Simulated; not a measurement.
# The cost of calculations on CH7AlBN

CH7AlBN has 11 atoms, and is taken here with a charge of +1 and with spin multiplicity 2. A run at the r²SCAN-D4/def2-SVP level (95 basis functions) finished in 2.9 s, on 2 threads of an Arm Neoverse V1.

Neighbour distances include: Al–N 1.99 Å, Al–C 1.97 Å, Al–B 2.13 Å, B–N 1.56 Å. Single points, run with an electronic-structure code. Settings: unrestricted. Hardware for each run: 2 threads of an Arm Neoverse V1.
- r²SCAN-D4 (def2-SVP, 95 functions; no search from other starts): 2.9 s; energy −363.82023 hartree
- HF (STO-3G, 31 functions): 0.14 s; energy −358.48312 hartree

No ratio is drawn from the two times, since the runs differ in settings.

The r²SCAN-D4/def2-SVP run was launched with `dft run input.yaml --threads 2 --pin off --max-ram 4350MiB --events-out events.jsonl --progress --plain --runs-dir runs`.

Times are wall-clock times, each measured once on a host shared with other jobs, which makes it rough. The times of the program are those of a development build of December 2026. Unless noted, its times include a search for a lower state from other starts. The results hold for the settings shown, and need not be converged.
